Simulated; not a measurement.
# AlBSi at 10 levels of theory: results, times and hardware

AlBSi has 3 atoms, and is taken here with a charge of +1 and with spin multiplicity 2. A run at the CCSDT(Q)/cc-pVTZ level (98 basis functions) took 21 s, on one NVIDIA H100 GPU and 2 threads of an AMD EPYC 7R13 (Zen 3). Every run below took under a minute.

Neighbour distances: Al–Si 2.41 Å, B–Si 1.86 Å, Al–B 1.96 Å. Single points, computed with an electronic-structure code. Settings: cc-pVTZ (98 functions).

| Method | Energy (hartree) | Correlation energy (hartree) | Wall time | Hardware | Notes |
| --- | --- | --- | --- | --- | --- |
| PBE | −556.03321 | – | 3.6 s | 1 × NVIDIA H100 + 2 threads, AMD EPYC 7R13 (Zen 3) | unrestricted |
| r²SCAN | −556.27679 | – | 6.5 s | 1 × NVIDIA H100 + 2 threads, AMD EPYC 7R13 (Zen 3) | unrestricted |
| HF | −555.13950 | – | 15 s | 1 thread, AMD EPYC 7R13 (Zen 3) | unrestricted |
| B3LYP | −556.38267 | – | 2.8 s | 1 × NVIDIA H100 + 2 threads, AMD EPYC 7R13 (Zen 3) | unrestricted |
| PBE0 | −556.07352 | – | 2.3 s | 1 × NVIDIA H100 + 2 threads, AMD EPYC 7R13 (Zen 3) | unrestricted |
| ωB97M-V | −556.30142 | – | 6.0 s | 1 × NVIDIA H100 + 2 threads, AMD EPYC 7R13 (Zen 3) | unrestricted |
| B2PLYP | −556.08343 | – | 8.5 s | 1 × NVIDIA H100 + 2 threads, AMD EPYC 7R13 (Zen 3) | 11 frozen orbitals; unrestricted |
| RPA@PBE | −555.52647 | −0.43868 | 4.1 s | 1 × NVIDIA H100 + 2 threads, AMD EPYC 7R13 (Zen 3) | 11 frozen orbitals; unrestricted |
| CCSD(T) | −555.39599 | −0.28815 | 11 s | 1 × NVIDIA H100 + 2 threads, AMD EPYC 7R13 (Zen 3) | 11 frozen orbitals; restricted open-shell |
| CCSDT(Q) | −555.40013 | −0.29229 | 21 s | 1 × NVIDIA H100 + 2 threads, AMD EPYC 7R13 (Zen 3) | 11 frozen orbitals; restricted open-shell |

No ratio to PBE is drawn for the higher levels, because of different settings or searches for a lower state. ⟨S²⟩ of the unrestricted determinant reaches 1.99, against 0.75 for a pure spin state. CCSDT(Q) lies 4.14 millihartree below CCSD(T). The T1 diagnostic reaches 0.093, so coupled cluster is less dependable here than usual.

The CCSDT(Q) run was launched with `dft run in.yaml --threads 2 --pin off --events-out ev --progress --plain --max-ram 23808MiB --backend cuda --devices 0, --max-vram 18GiB`.

Each time is the wall time of a single run on a host shared with other jobs, which makes it rough. Other jobs may have used the GPU too. The program was a development build of December 2026, and later builds may differ in speed. Unless noted, its times include a search for a lower state from other starts. The results hold for the settings shown, and need not be converged.
